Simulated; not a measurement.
# C5H4OS: results and run times by method

C5H4OS has 11 atoms, and is taken here with a charge of −1 and with spin multiplicity 2. A run at the B97M-V/def2-SVPD level (182 basis functions) needed 30 s, on 4 threads of an AMD EPYC 9R45 (Zen 5). Every run below took under a minute.

Neighbour distances: C–S 1.70 to 1.72 Å, C–O 1.21 Å, C–C 1.37 to 1.45 Å, C–H 1.08 to 1.11 Å. Single points with forces, computed with an electronic-structure code. Settings: unrestricted. Each one ran with 4 threads of an AMD EPYC 9R45 (Zen 5).

| Method | Basis | Energy (hartree) | Wall time |
| --- | --- | --- | --- |
| wPBEh | def2-TZVP (247 functions) | −666.05283 | 3.6 s |
| B97M-V | def2-SVPD (182 functions) | −665.92066 | 30 s |

No cost ratio is given, since the runs differ in settings.

The B97M-V/def2-SVPD run was launched with `dft run in.yaml --threads 4 --pin off --events-out ev --progress --plain --max-ram 10444MiB`.

Each time is the wall time of a single run on a host shared with other jobs, which makes it rough. The times of the program are those of a development build of December 2026. Unless noted, its times include a search for a lower state from other starts. Results belong to these settings; their convergence is not shown here.
